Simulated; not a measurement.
# What PBE and r²SCAN cost for VF3

The system is a crystal of composition VF3. A relaxation of cell and atoms at the r²SCAN level (4 atoms, 6×6×6 k mesh) needed 50 s, on 1 thread of a virtual AMD Turin (Zen 5). Every run below took under a minute.

Starting cell: 4 atoms, space group Fm-3m, edges of 4.218 Å, angles of 60°, 13.26 Å³ per atom. Relaxations of cell and atoms, run with an electronic-structure code. Further output: populations. Settings: a 6×6×6 k mesh; spin-polarised.
- PBE (plane waves to 420 eV with PAW): 24 s on 1 thread of an Arm Neoverse V1; relaxed volume 9.07 Å³/atom, no gap, net moment 2.00 μB
- r²SCAN (plane waves to 500 eV with PAW): 50 s on 1 thread of a virtual AMD Turin (Zen 5); relaxed volume 8.70 Å³/atom, gap 0.77 eV, net moment 2.00 μB

No ratio is drawn from the two times, since the runs differ in hardware and settings.

The r²SCAN run was launched with `dft run input.yaml --threads 1 --pin off --max-ram 3072MiB --backend cpu --events-out ev --progress --plain --runs-dir out`.

Each time is the wall time of a single run on a host shared with other jobs, which makes it rough. The program was a development build of December 2026, and later builds may differ in speed. Gaps are read on the k mesh, which can miss the band edges. Some runs may not have reached the lowest state. The results hold for the settings shown, and need not be converged.
